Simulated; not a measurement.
# The cost of calculations on ZrN

ZrN has 2 atoms, and is taken here as neutral and with spin multiplicity 6, which need not be its ground state. A run at the B2PLYP/def2-QZVPP level (138 basis functions) took 9.0 s, on one NVIDIA H100 GPU and 2 threads of an AMD EPYC 7R13 (Zen 3). Every run below took under a minute.

Neighbour distances: Zr–N 1.77 Å. Single points, run with an electronic-structure code. Settings: unrestricted; core potential.

| Method | Basis | Energy (hartree) | Correlation energy (hartree) | Wall time | Hardware | Notes |
| --- | --- | --- | --- | --- | --- | --- |
| BLYP | def2-QZVPP (138 functions) | −101.50747 | – | 10 s | 1 × NVIDIA H100 + 2 threads, AMD EPYC 7R13 (Zen 3) |  |
| PBE | def2-QZVPP (138 functions) | −101.49752 | – | 10 s | 1 × NVIDIA H100 + 2 threads, AMD EPYC 7R13 (Zen 3) |  |
| B97M-V | def2-QZVPP (138 functions) | −101.54609 | – | 24 s | 1 × NVIDIA H100 + 2 threads, AMD EPYC 7R13 (Zen 3) |  |
| r²SCAN | def2-QZVPP (138 functions) | −101.54678 | – | 18 s | 1 × NVIDIA H100 + 2 threads, AMD EPYC 7R13 (Zen 3) |  |
| HF | def2-QZVPP (138 functions) | −100.82154 | – | 25 s | 1 thread, AMD EPYC 7R13 (Zen 3) |  |
| B3LYP | def2-QZVPP (138 functions) | −101.56189 | – | 4.9 s | 1 × NVIDIA H100 + 2 threads, AMD EPYC 7R13 (Zen 3) |  |
| PBE0 | def2-QZVPP (138 functions) | −101.47848 | – | 5.5 s | 1 × NVIDIA H100 + 2 threads, AMD EPYC 7R13 (Zen 3) |  |
| ωB97M-V | def2-QZVPP (138 functions) | −101.44234 | – | 7.5 s | 1 × NVIDIA H100 + 2 threads, AMD EPYC 7R13 (Zen 3) |  |
| B2PLYP | def2-QZVPP (138 functions) | −101.34590 | – | 9.0 s | 1 × NVIDIA H100 + 2 threads, AMD EPYC 7R13 (Zen 3) | 5 frozen orbitals |
| RPA@PBE | def2-SVP (45 functions) | −101.00485 | −0.29783 | 16 s | 1 thread, Arm Neoverse V2 | 5 frozen orbitals |

No ratio to PBE/def2-QZVPP is drawn for the higher levels, because of different hardware or settings or searches for a lower state.

The B2PLYP/def2-QZVPP run was launched with `dft run in.yaml --threads 2 --pin off --events-out ev --progress --plain --max-ram 24576MiB --backend cuda --devices 0, --max-vram 18GiB`.

Each time is the wall time of a single run on a host shared with other jobs, which makes it rough. Other jobs may have used the GPU too. The times of the program are those of a development build of December 2026. Unless noted, its times include a search for a lower state from other starts. Results belong to these settings; their convergence is not shown here.
